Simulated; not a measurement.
# Timings for Ru16NH3: PBE, r²SCAN and more

The system is a slab of composition Ru16NH3. A run at the r²SCAN level (20 atoms, 6×6×1 k mesh) needed 1.8 min, on 4 threads of an Arm Neoverse V1. Every run below took under five minutes.

Cell: 20 atoms, edges of 5.400, 5.400 and 22.915 Å, angles of 90°, 90° and 60°. Single points with forces, computed with an electronic-structure code. Settings: a 6×6×1 k mesh; no spin polarisation. Each run used 4 threads of an Arm Neoverse V1.
- LDA (plane waves to 420 eV with PAW): 56 s; no gap, largest force 1.051 eV/Å
- PBE (plane waves to 420 eV with PAW): 55 s; no gap, largest force 0.599 eV/Å
- r²SCAN (plane waves to 500 eV with PAW): 1.8 min; no gap, largest force 0.697 eV/Å

No ratio to PBE is drawn for r²SCAN, since the runs differ in settings. The forces show that the atoms are well away from equilibrium.

The r²SCAN run was launched with `dft run input.yaml --threads 4 --pin off --max-ram 8192MiB --backend cpu --events-out ev --progress --plain --runs-dir out`.

Each time is the wall time of a single run on a shared host, where other jobs can slow it. The program was a development build of December 2026, and later builds may differ in speed. Results belong to these settings; their convergence is not shown here.
